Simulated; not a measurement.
# What PBEsol and r²SCAN cost for AuCl

The system is a crystal of composition AuCl. A relaxation of cell and atoms at the r²SCAN+rVV10 level (2 atoms, 8×8×8 k mesh) needed 2.0 min, on 2 threads of an Intel Xeon at 2.5 GHz (Skylake/Cascade Lake).

Starting cell: 2 atoms, space group R3m, edges of 3.950 Å, angles of 64.6°, 24.00 Å³ per atom. Relaxation of cell and atoms, run with an electronic-structure code. Settings: plane waves to 500 eV with PAW; an 8×8×8 k mesh; no spin polarisation. r²SCAN+rVV10 took 2.0 min on 2 threads of an Intel Xeon at 2.5 GHz (Skylake/Cascade Lake). Result: relaxed volume 22.76 Å³/atom, no gap.

Starting cell: 2 atoms, space group R3m, edges of 5.181 Å, angles of 39.9°, 25.74 Å³ per atom. Relaxation of cell and atoms, computed with an electronic-structure code. Further output: fields on a grid. Settings: plane waves to 420 eV with PAW; an 8×8×8 k mesh; no spin polarisation. PBEsol took 87 s on 2 threads of an Intel Xeon at 2.5 GHz (Skylake/Cascade Lake). Result: relaxed volume 24.00 Å³/atom, no gap.

The r²SCAN+rVV10 run was launched with `dft run input.yaml --threads 2 --pin off --max-ram 2211MiB --backend cpu --events-out ev --progress --plain --runs-dir out`.

Times are wall-clock times, each measured once on a shared host, where other jobs can slow it. The times of the program are those of a development build of December 2026. Results belong to these settings; their convergence is not shown here.
